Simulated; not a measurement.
# What PBE and PBE0 cost for Ge22H28

Ge22H28 has 50 atoms, and is taken here with a charge of −1 and with spin multiplicity 2. A run at the PBE0-D4/def2-TZVP level (1224 basis functions) took 3.1 min, on one NVIDIA H100 GPU and 11 threads of an AMD EPYC 7R13 (Zen 3). Every run below took under five minutes.

Neighbour distances: Ge–Ge 2.43 to 2.44 Å, Ge–H 1.54 to 1.55 Å. Single points, computed with an electronic-structure code. Settings: def2-TZVP (1224 functions); unrestricted; no search from other starts; density fitting. Each run used one NVIDIA H100 GPU and 11 threads of an AMD EPYC 7R13 (Zen 3).

| Method | Energy (hartree) | Wall time | Notes |
| --- | --- | --- | --- |
| PBE-D4 | −45704.67930 | 30 s | started from an earlier run |
| B97M-V | −45702.96650 | 53 s | started from an earlier run |
| PBE0-D4 | −45705.89053 | 3.1 min |  |

No ratio to PBE-D4 is drawn for B97M-V or PBE0-D4, because of different settings or a start from an earlier run. The highest filled level lies above zero in at least one run, where the extra charge is then held only by the finite basis.

The PBE0-D4 run was launched with `dft run in.yaml --threads 11 --pin off --events-out ev --progress --plain --max-ram 174080MiB --backend cuda --devices 0, --max-vram 75GiB`.

Each time is the wall time of a single run on a host shared with other jobs, which makes it rough. The program was a development build of December 2026, and later builds may differ in speed. The results hold for the settings shown, and need not be converged.
